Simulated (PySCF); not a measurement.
C2H5Br3Si at 2 levels of theory: results, times and hardware

C2H5Br3Si (SMILES CC[Si](Br)(Br)Br) has 11 atoms, and is taken here as neutral and with spin multiplicity 1. An NMR calculation at the PBE0/pcSseg-1 level (206 basis functions) needed 48 s in PySCF, on 1 thread of an Arm Neoverse V1. Every run below took under a minute.

Neighbour distances: Si–Br 2.22 Å, Si–C 1.87 Å, C–C 1.52 Å, C–H 1.10 Å. NMR calculations, computed with PySCF 2.14.0 (with in-house routines). Settings: pcSseg-1 (206 functions); density fitting. Hardware for each run: 1 thread of an Arm Neoverse V1.

Method  Mean C shielding (ppm)  Mean H shielding (ppm)  HOMO–LUMO gap (eV)  Wall time  Notes
KT2     162.7                   29.86                   5.39                42 s
PBE0    166.5                   30.00                   7.66                48 s       also field gradients and fields on a grid

No ratio is drawn from the two times, since the runs differ in settings.

Times are wall-clock times, each measured once on a shared host, where other jobs can slow it. The results hold for the settings shown, and need not be converged.
